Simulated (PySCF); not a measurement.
# C5H5F3O at 2 levels of theory: results, times and hardware

C5H5F3O (SMILES CC(=CC=O)C(F)(F)F) has 14 atoms, and is taken here as neutral and with spin multiplicity 1. A run at the PBE0/def2-TZVP level (309 basis functions) took 75 s in PySCF, on 1 thread of an Intel Xeon at 2.5 GHz. Every run below took under five minutes.

Neighbour distances: C–F 1.33 to 1.34 Å, C–O 1.21 Å, C–C 1.34 to 1.52 Å, C–H 1.09 to 1.11 Å. Single points, computed with PySCF 2.14.0 (with in-house routines). Settings: density fitting. Each run used 1 thread of an Intel Xeon at 2.5 GHz.

| Method | Basis | Energy (hartree) | HOMO–LUMO gap (eV) | Dipole (D) | Wall time | Notes |
| --- | --- | --- | --- | --- | --- | --- |
| BP86 | pcseg-1 (151 functions) | −568.16765 | 2.78 | 3.35 | 38 s |  |
| PBE0 | def2-TZVP (309 functions) | −567.92435 | 5.57 | 4.16 | 75 s | continuum solvent, chloroform |

No cost ratio is given, since the runs differ in settings.

Each time is the wall time of a single run on a host shared with other jobs, which makes it rough. Results belong to these settings; their convergence is not shown here.
